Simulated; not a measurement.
# The cost of calculations on CH4AlBF2Mg

CH4AlBF2Mg has 10 atoms, and is taken here as neutral and with spin multiplicity 1. A run at the r²SCAN-D4/def2-SVP level (112 basis functions) took 2.5 s, on 2 threads of an Arm Neoverse V1. Every run below took under ten seconds.

Neighbour distances include: Mg–Al 2.54 Å, Al–F 1.67 Å, Mg–F 2.10 Å, Al–C 2.15 Å. Single points, run with an electronic-structure code. Each one ran with 2 threads of an Arm Neoverse V1.
- r²SCAN-D4 (def2-SVP, 112 functions; no search from other starts): 2.5 s; energy −707.14415 hartree
- HF (STO-3G, 42 functions): 0.18 s; energy −696.39357 hartree

No cost ratio is given, since the runs differ in settings.

The r²SCAN-D4/def2-SVP run was launched with `dft run input.yaml --threads 2 --pin off --max-ram 4350MiB --events-out events.jsonl --progress --plain --runs-dir runs`.

Times are wall-clock times, each measured once on a shared host, where other jobs can slow it. The program was a development build of December 2026, and later builds may differ in speed. Unless noted, its times include a search for a lower state from other starts. The results hold for the settings shown, and need not be converged.
